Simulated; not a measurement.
C5H5BrSe: results and run times by method

C5H5BrSe (SMILES BrC1=CC[Se]C=C1) has 12 atoms, and is taken here as neutral and with spin multiplicity 1. A run at the CCSD(T)/def2-SVP level (159 basis functions) needed 76 s, on 4 threads of an Arm Neoverse V1. Every run below took under five minutes.

Neighbour distances: C–Br 1.91 Å, C–Se 1.89 to 1.98 Å, C–C 1.36 to 1.50 Å, C–H 1.10 to 1.11 Å. Single points, run with an electronic-structure code. Each run used 4 threads of an Arm Neoverse V1.

Method   Basis                       Energy (hartree)  Correlation energy (hartree)  Wall time  Notes
MP2      def2-TZVPP (321 functions)  −5165.88115       −1.35434                      22 s       23 frozen orbitals
CCSD(T)  def2-SVP (159 functions)    −5164.91058       −1.20973                      76 s       23 frozen orbitals

No ratio is drawn from the two times, since the runs differ in settings.

Another geometry was used too. Neighbour distances: C–Br 1.91 Å, C–Se 1.88 to 1.98 Å, C–C 1.34 to 1.49 Å, C–H 1.08 to 1.10 Å. Single point, computed with an electronic-structure code. Settings: def2-SVP (159 functions); no search from other starts. r²SCAN-D4 took 3.3 s on 4 threads of an Arm Neoverse V1. Result: energy −5168.33962 hartree.

The CCSD(T)/def2-SVP run was launched with:
    dft run input.yaml --threads 4 --pin off --max-ram 7830MiB --events-out events.jsonl --progress --plain --runs-dir runs

Times are wall-clock times, each measured once on a host shared with other jobs, which makes it rough. The program was a development build of December 2026, and later builds may differ in speed. Unless noted, its times include a search for a lower state from other starts. Results belong to these settings; their convergence is not shown here.
